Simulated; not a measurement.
Timings for Si2H7OCl: PBE, CCSD(T) and more

Si2H7OCl has 11 atoms, and is taken here as neutral and with spin multiplicity 1. A run at the CCSD(T)/def2-TZVPP level (255 basis functions) took 88 s, on 4 threads of an Arm Neoverse V2.

Neighbour distances: Si–Cl 2.05 Å, Si–O 1.62 to 1.64 Å, Si–H 1.48 Å, H–H 0.75 Å. No bond of normal length joins Si2H5OCl and H2, which come within 3.02 Å. The geometry need not be a minimum. Single points, computed with an electronic-structure code. Each run used 4 threads of an Arm Neoverse V2.

Method     Basis                       Energy (hartree)  Correlation energy (hartree)  HOMO–LUMO gap (eV)  Wall time  Notes
BLYP-D4    def2-TZVPP (255 functions)  −1118.77307       –                             –                   1.8 s
PBE-D4     def2-TZVPP (255 functions)  −1118.20697       –                             –                   1.6 s
B97M-V     def2-TZVPP (255 functions)  −1118.50138       –                             –                   8.0 s
r²SCAN-D4  def2-TZVPP (255 functions)  −1118.66991       –                             –                   3.3 s
HF         STO-3G (39 functions)       −1103.75133       –                             –                   0.10 s
B3LYP-D4   def2-TZVPP (255 functions)  −1118.87423       –                             –                   2.2 s
PBE0-D4    def2-TZVPP (255 functions)  −1118.31064       –                             8.68                2.5 s
ωB97M-V    def2-TZVPP (255 functions)  −1118.68501       –                             –                   7.5 s
B2PLYP     def2-TZVPP (255 functions)  −1118.36872       –                             –                   3.9 s      16 frozen orbitals
MP2        def2-QZVPP (477 functions)  −1117.29341       −0.76230                      –                   15 s       16 frozen orbitals
RPA@PBE    def2-TZVPP (255 functions)  −1117.66462       −1.23014                      –                   3.9 s      16 frozen orbitals
CCSD(T)    def2-TZVPP (255 functions)  −1117.28200       −0.78730                      –                   88 s       16 frozen orbitals

With matching settings and hardware, B2PLYP/def2-TZVPP took about 2.4 times as long as PBE-D4/def2-TZVPP, RPA@PBE/def2-TZVPP about 2.4 times and CCSD(T)/def2-TZVPP about 55 times. No ratio to PBE-D4/def2-TZVPP is drawn for MP2/def2-QZVPP, since the runs differ in settings.

The CCSD(T)/def2-TZVPP run was launched with:
    dft run in.yaml --threads 4 --pin off --events-out ev --progress --plain --max-ram 9574MiB

Each time is the wall time of a single run on a host shared with other jobs, which makes it rough. The program was a development build of December 2026, and later builds may differ in speed. Unless noted, its times include a search for a lower state from other starts. Results belong to these settings; their convergence is not shown here.
